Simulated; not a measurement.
# TiGa63As64 at 2 levels of theory: results, times and hardware

The system is a supercell of composition TiGa63As64. A run at the HSE06 level (128 atoms, 1×1×1 shifted k mesh) finished in 9.6 min, on one NVIDIA GB200 GPU and 8 threads of an Arm Neoverse V2.

Cell: 128 atoms, edges of 16.009 Å, angles of 60°, 22.67 Å³ per atom. Single point with forces, populations and analysis of states, run with an electronic-structure code. Settings: plane waves to 420 eV with PAW; a 1×1×1 shifted k mesh; spin-polarised; symmetry off. HSE06 took 9.6 min on one NVIDIA GB200 GPU and 8 threads of an Arm Neoverse V2. Result: largest force 0.364 eV/Å.

At one k point in this cell, the results of HSE06 may be off.

Starting cell: 128 atoms, edges of 16.009 Å, angles of 60°, 22.67 Å³ per atom. Its atoms' positions may differ from those above. Relaxation of the atoms, computed with an electronic-structure code. Further output: populations. Settings: plane waves to 420 eV with PAW; a 1×1×1 shifted k mesh; spin-polarised; symmetry off. PBEsol took 26 s on one NVIDIA GB200 GPU and 8 threads of an Arm Neoverse V2. Result: gap 0.06 eV, net moment 1.00 μB.

The HSE06 run was launched with `dft run in.yaml --threads 8 --pin off --max-ram 118750MiB --runs-dir r --events-out ev --progress --plain --backend cuda --devices 0, --max-vram 170GiB`.

Each time is the wall time of a single run on a host shared with other jobs, which makes it rough. Other jobs may have used the GPU too. The program was a development build of December 2026, and later builds may differ in speed. With spin, its times can include a search for a lower state. Gaps lie between the cell's highest filled and lowest empty level on the k mesh. Results belong to these settings; their convergence is not shown here.
